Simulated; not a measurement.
# How long does PBE0 take for C3H12S3?

C3H12S3 (SMILES CS.CS.CS) has 18 atoms, and is taken here as neutral and with spin multiplicity 1. A geometry optimisation at the PBE0-D4/def2-TZVP level (276 basis functions) finished in 3.3 min, on 4 threads of an Arm Neoverse N1. Every run below took under five minutes.

Neighbour distances at the start: C–S 1.83 Å, S–H 1.38 to 1.39 Å, C–H 1.11 Å. No bond of normal length joins CH4S, CH4S and CH4S, which come within 2.37 Å. Geometry optimisations, run with an electronic-structure code. Each one ran with 4 threads of an Arm Neoverse N1.
- LDA (def2-SVP, 156 functions): 40 s; energy −1310.33037 hartree, dipole 1.37 D
- HF (6-31G*, 126 functions): 2.2 min; energy −1313.10483 hartree, dipole 1.38 D
- PBE0-D4 (def2-TZVP, 276 functions): 3.3 min; energy −1315.62913 hartree, dipole 1.48 D

No ratio to LDA/def2-SVP is drawn for PBE0-D4/def2-TZVP, since the runs differ in settings.

The PBE0-D4/def2-TZVP run was launched with `dft run input.yaml --threads 4 --pin off --max-ram 10240MiB --backend cpu --events-out ev --progress --plain --runs-dir out`.

Each time is the wall time of a single run on a shared host, where other jobs can slow it. The times of the program are those of a development build of December 2026. Unless noted, its times include a search for a lower state from other starts. Results belong to these settings; their convergence is not shown here.
